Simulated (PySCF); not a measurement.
CuICl at 4 levels of theory: results, times and hardware

CuICl has 3 atoms, and is taken here with a charge of +1 and with spin multiplicity 1. A run at the PBE0-D3(BJ)/def2-SVPD level (96 basis functions) finished in 2.5 s in PySCF, on 1 thread of an Intel Xeon Platinum 8581C (Emerald Rapids).

Neighbour distances: Cu–I 2.49 Å, I–Cl 2.35 Å. Single points, computed with PySCF 2.14.0 (with in-house routines). Settings: density fitting; core potential. Hardware for each run: 1 thread of an Intel Xeon Platinum 8581C (Emerald Rapids).

Method         Basis                      Energy (hartree)  HOMO–LUMO gap (eV)  Wall time
M06-L          def2-TZVP (132 functions)  −2398.28731       2.35                12 s
r²SCAN-D3(BJ)  def2-TZVP (132 functions)  −2398.24164       2.29                10 s
HF             def2-TZVP (132 functions)  −2394.87309       10.58               1.6 s
PBE0-D3(BJ)    def2-SVPD (96 functions)   −2397.39493       4.04                2.5 s

No ratio to M06-L/def2-TZVP is drawn for PBE0-D3(BJ)/def2-SVPD, since the runs differ in settings.

Times are wall-clock times, each measured once on a host shared with other jobs, which makes it rough. The results hold for the settings shown, and need not be converged.
